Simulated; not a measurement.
# What LDA and HSE06 cost for Ge30P

The system is a supercell of composition Ge30P. A run at the HSE06 level (31 atoms, 1×1×1 shifted k mesh) needed 10 min, on 8 threads of an Arm Neoverse V1.

Cell: 31 atoms, edges of 9.824 Å, angles of 109.5°, 23.55 Å³ per atom. Single points with forces, computed with an electronic-structure code. Settings: a 1×1×1 shifted k mesh; spin-polarised; total moment held. Each run used 8 threads of an Arm Neoverse V1.

| Method | Basis | Gap (eV) | Largest force (eV/Å) | Net moment (μB) | Wall time |
| --- | --- | --- | --- | --- | --- |
| LDA | PAW (an earlier set), 420 eV | 0.07 | 0.220 | 1.00 | 21 s |
| PBEsol | PAW (an earlier set), 420 eV | 0.09 | 0.115 | 1.00 | 23 s |
| r²SCAN | PAW (an earlier set), 500 eV | 0.30 | 0.481 | 1.00 | 31 s |
| HSE06 | PAW (an earlier set), 420 eV | – | 0.417 | – | 10 min |

No ratio to LDA is drawn for r²SCAN or HSE06, because of different settings or searches for a lower state. At one k point in this cell, the results of HSE06 may be off.

The HSE06 run was launched with `dft run input.yaml --threads 8 --pin off --max-ram 19783MiB --backend cpu --events-out ev --progress --plain --runs-dir out`.

Times are wall-clock times, each measured once on a host shared with other jobs, which makes it rough. The program was a development build of December 2026, and later builds may differ in speed. With spin, its times can include a search for a lower state. Gaps lie between the cell's highest filled and lowest empty level on the k mesh. The 1×1×1 mesh is coarse, and a denser one would cost more. Results belong to these settings; their convergence is not shown here.
